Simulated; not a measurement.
# What PBE and CCSD(T) cost for C3H9InO

C3H9InO has 14 atoms, and is taken here with a charge of +1 and with spin multiplicity 2. A run at the CCSD(T)/def2-TZVPP level (300 basis functions) took 41 s, on one NVIDIA H100 GPU and 2 threads of an AMD EPYC 7R13 (Zen 3). Every run below took under a minute.

Neighbour distances include: In–O 1.99 Å, C–O 1.41 Å, C–C 1.52 Å, In–H 1.70 to 1.71 Å. Single points, run with an electronic-structure code. Settings: unrestricted; core potential. Each one ran with one NVIDIA H100 GPU and 2 threads of an AMD EPYC 7R13 (Zen 3).

| Method | Basis | Energy (hartree) | Correlation energy (hartree) | Wall time | Notes |
| --- | --- | --- | --- | --- | --- |
| PBE-D4 | def2-TZVPP (300 functions) | −384.58356 | – | 8.6 s |  |
| r²SCAN-D4 | def2-TZVPP (300 functions) | −384.78760 | – | 12 s |  |
| B3LYP-D4 | def2-TZVPP (300 functions) | −384.91489 | – | 9.1 s |  |
| PBE0-D4 | def2-TZVPP (300 functions) | −384.60073 | – | 8.5 s |  |
| ωB97M-V | def2-TZVPP (300 functions) | −384.66781 | – | 13 s |  |
| B2PLYP | def2-TZVPP (300 functions) | −384.43716 | – | 10 s | 8 frozen orbitals |
| MP2 | def2-QZVPP (580 functions) | −383.93242 | −1.22947 | 16 s | 8 frozen orbitals |
| CCSD(T) | def2-TZVPP (300 functions) | −383.77854 | −1.08655 | 41 s | 8 frozen orbitals |

No ratio to PBE-D4/def2-TZVPP is drawn for the higher levels, because of different settings or searches for a lower state.

The CCSD(T)/def2-TZVPP run was launched with `dft run in.yaml --threads 2 --pin off --events-out ev --progress --plain --max-ram 22528MiB --backend cuda --devices 0, --max-vram 18GiB`.

Each time is the wall time of a single run on a shared host, where other jobs can slow it. Other jobs may have used the GPU too. The program was a development build of December 2026, and later builds may differ in speed. Unless noted, its times include a search for a lower state from other starts. Results belong to these settings; their convergence is not shown here.
